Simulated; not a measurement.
CH6AlSi: results and run times by method

CH6AlSi has 9 atoms, and is taken here with a charge of +1 and with spin multiplicity 1. A run at the CCSD(T)/def2-TZVPP level (199 basis functions) needed 36 s, on 2 threads of an Arm Neoverse V1. Every run below took under a minute.

Neighbour distances include: Al–Si 2.48 Å, Si–C 1.86 Å, Si–H 1.48 Å, Al–H 1.57 Å. Single points, run with an electronic-structure code. Settings: def2-TZVPP (199 functions). Each one ran with 2 threads of an Arm Neoverse V1.

Method     Energy (hartree)  Correlation energy (hartree)  HOMO–LUMO gap (eV)  Wall time  Notes
PBE-D4     −573.03359        –                             –                   2.4 s
r²SCAN-D4  −573.29580        –                             –                   4.8 s
B3LYP-D4   −573.44032        –                             –                   3.0 s
PBE0-D4    −573.09472        –                             5.74                3.2 s
ωB97M-V    −573.30522        –                             –                   11 s
CCSD(T)    −572.40220        −0.41714                      –                   36 s       11 frozen orbitals

With matching settings and hardware, r²SCAN-D4 took about 2.0 times as long as PBE-D4, ωB97M-V about 4.4 times and CCSD(T) about 15 times.

The CCSD(T) run was launched with:
    dft run in.yaml --threads 2 --pin off --events-out ev --progress --plain --max-ram 4352MiB

Each time is the wall time of a single run on a shared host, where other jobs can slow it. The program was a development build of December 2026, and later builds may differ in speed. Unless noted, its times include a search for a lower state from other starts. Results belong to these settings; their convergence is not shown here.
